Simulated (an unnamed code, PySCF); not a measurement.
# CH7AlOSSi at 14 levels of theory: results, times and hardware

CH7AlOSSi has 12 atoms, and is taken here as neutral and with spin multiplicity 1. A run at the CCSD(T)/def2-TZVPP level (286 basis functions) took 57 s in the unnamed code, on 4 threads of an AMD EPYC 9R45 (Zen 5).

Neighbour distances include: Al–S 2.50 Å, C–S 1.91 Å, Si–O 1.66 Å, Al–C 1.97 Å. Single points, run with the unnamed code. Each one ran with 4 threads of an AMD EPYC 9R45 (Zen 5).

| Method | Basis | Energy (hartree) | Correlation energy (hartree) | HOMO–LUMO gap (eV) | Dipole (D) | Wall time | Notes |
| --- | --- | --- | --- | --- | --- | --- | --- |
| LDA | def2-TZVPP (286 functions) | −1043.20900 | – | 4.54 | – | 0.65 s |  |
| revPBE-D4 | def2-TZVPP (286 functions) | −1047.54028 | – | 4.65 | – | 0.95 s |  |
| B97M-V | def2-TZVPP (286 functions) | −1047.48709 | – | 5.14 | – | 3.2 s |  |
| r²SCAN-D4 | def2-TZVPP (286 functions) | −1047.59627 | – | 5.13 | 1.58 | 2.0 s | also forces |
| HSE06-D4 | def2-TZVPP (286 functions) | −1047.20865 | – | 5.89 | – | 1.7 s |  |
| PBE0-D4 | def2-TZVPP (286 functions) | −1047.23540 | – | 6.65 | – | 1.4 s |  |
| r²SCAN0-D4 | def2-TZVPP (286 functions) | −1047.56774 | – | 7.00 | – | 2.2 s |  |
| PBE-QIDH | def2-TZVPP (286 functions) | −1046.95252 | – | – | – | 2.6 s | 17 frozen orbitals |
| MP2 | def2-QZVPP (534 functions) | −1046.16341 | −0.85836 | – | – | 9.5 s | 17 frozen orbitals |
| RPA@PBE | def2-TZVPP (286 functions) | −1046.58009 | −1.38258 | – | – | 2.2 s | 17 frozen orbitals |
| CCSD(T) | def2-TZVPP (286 functions) | −1046.16249 | −0.89063 | – | – | 57 s | 17 frozen orbitals |

On like hardware and at like settings, PBE-QIDH/def2-TZVPP took about 0.83 times as long as B97M-V/def2-TZVPP, RPA@PBE/def2-TZVPP about 0.70 times and CCSD(T)/def2-TZVPP about 18 times. A ratio under one can come from fewer iterations or a quieter host. No ratio to B97M-V/def2-TZVPP is drawn for MP2/def2-QZVPP, since the runs differ in settings.

Neighbour distances include: Al–S 2.50 Å, C–S 1.91 Å, Si–O 1.66 Å, Al–C 1.97 Å. Single points with forces, computed with PySCF 2.14.0. Each one ran with 1 thread of an Intel Xeon at 2.5 GHz (Skylake/Cascade Lake).

| Method | Basis | Energy (hartree) | Correlation energy (hartree) | HOMO–LUMO gap (eV) | Dipole (D) | Notes |
| --- | --- | --- | --- | --- | --- | --- |
| TPSS | def2-SVP (117 functions) | −1047.36865 | – | 5.11 | 1.68 |  |
| HF | def2-SVP (117 functions) | −1044.80247 | – | 12.48 | 1.44 |  |
| PBE0 | def2-SVP (117 functions) | −1046.76005 | – | 6.81 | 1.67 |  |
| MP2 | 6-31G** (117 functions) | −1045.74048 | −0.60435 | – | – | 17 frozen orbitals |

The CCSD(T)/def2-TZVPP run was launched with `dft run in.yaml --threads 4 --pin off --events-out ev --progress --plain --max-ram 10444MiB`.

Each time is the wall time of a single run on a shared host, where other jobs can slow it. The times of the unnamed code are those of a development build of December 2026. Unless noted, its times include a search for a lower state from other starts. The results hold for the settings shown, and need not be converged.
